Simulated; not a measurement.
# How long does r²SCANh take for CH6GeOSi?

CH6GeOSi has 10 atoms, and is taken here with a charge of −1 and with spin multiplicity 2. A run at the r²SCANh/aug-pcseg-2 level (339 basis functions) took 5.3 min, on 4 threads of an Arm Neoverse V1. Every run below took under ten minutes.

Neighbour distances include: Ge–Si 2.30 Å, Ge–C 2.04 Å, Si–O 1.64 Å, Si–C 1.85 Å. Single points, run with an electronic-structure code. Each run used 4 threads of an Arm Neoverse V1.

| Method | Basis | Energy (hartree) | Wall time | Notes |
| --- | --- | --- | --- | --- |
| PBE | ANO-RCC-VTZP (221 functions) | −2505.41398 | 26 s | restricted open-shell; also forces |
| revPBE-D3(BJ) | STO-3G (43 functions) | −2454.06611 | 4.2 s | unrestricted |
| r²SCANh | aug-pcseg-2 (339 functions) | −2483.40729 | 5.3 min | restricted open-shell; also forces |

No ratio to PBE/ANO-RCC-VTZP is drawn for r²SCANh/aug-pcseg-2, since the runs differ in settings.

The r²SCANh/aug-pcseg-2 run was launched with `dft run in.yaml --threads 4 --pin off --events-out ev --progress --plain --max-ram 10444MiB`.

Each time is the wall time of a single run on a host shared with other jobs, which makes it rough. The times of the program are those of a development build of December 2026. Unless noted, its times include a search for a lower state from other starts. Results belong to these settings; their convergence is not shown here.
